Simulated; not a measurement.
# What PBE and CCSD(T) cost for C2H5NSi

C2H5NSi has 9 atoms, and is taken here as neutral and with spin multiplicity 1. A run at the CCSD(T)/def2-TZVPP level (205 basis functions) needed 78 s, on 2 threads of an Arm Neoverse V2. Every run below took under five minutes.

Neighbour distances include: Si–N 1.84 Å, Si–C 1.68 Å, C–N 1.28 Å, Si–H 1.50 Å. Single points, computed with an electronic-structure code. Settings: def2-TZVPP (205 functions). Hardware for each run: 2 threads of an Arm Neoverse V2.

| Method | Energy (hartree) | Correlation energy (hartree) | HOMO–LUMO gap (eV) | Wall time | Notes |
| --- | --- | --- | --- | --- | --- |
| PBE-D4 | −423.05807 | – | – | 3.2 s |  |
| r²SCAN-D4 | −423.26263 | – | – | 6.0 s |  |
| B3LYP-D4 | −423.40387 | – | – | 2.8 s |  |
| PBE0-D4 | −423.08267 | – | 2.68 | 3.1 s |  |
| ωB97M-V | −423.27869 | – | – | 9.5 s |  |
| CCSD(T) | −422.63762 | −0.72720 | – | 78 s | 8 frozen orbitals |

With matching settings and hardware, r²SCAN-D4 took about 1.9 times as long as PBE-D4, ωB97M-V about 3.0 times and CCSD(T) about 25 times.

The CCSD(T) run was launched with `dft run in.yaml --threads 2 --pin off --events-out ev --progress --plain --max-ram 4352MiB`.

Each time is the wall time of a single run on a shared host, where other jobs can slow it. The program was a development build of December 2026, and later builds may differ in speed. Unless noted, its times include a search for a lower state from other starts. The results hold for the settings shown, and need not be converged.
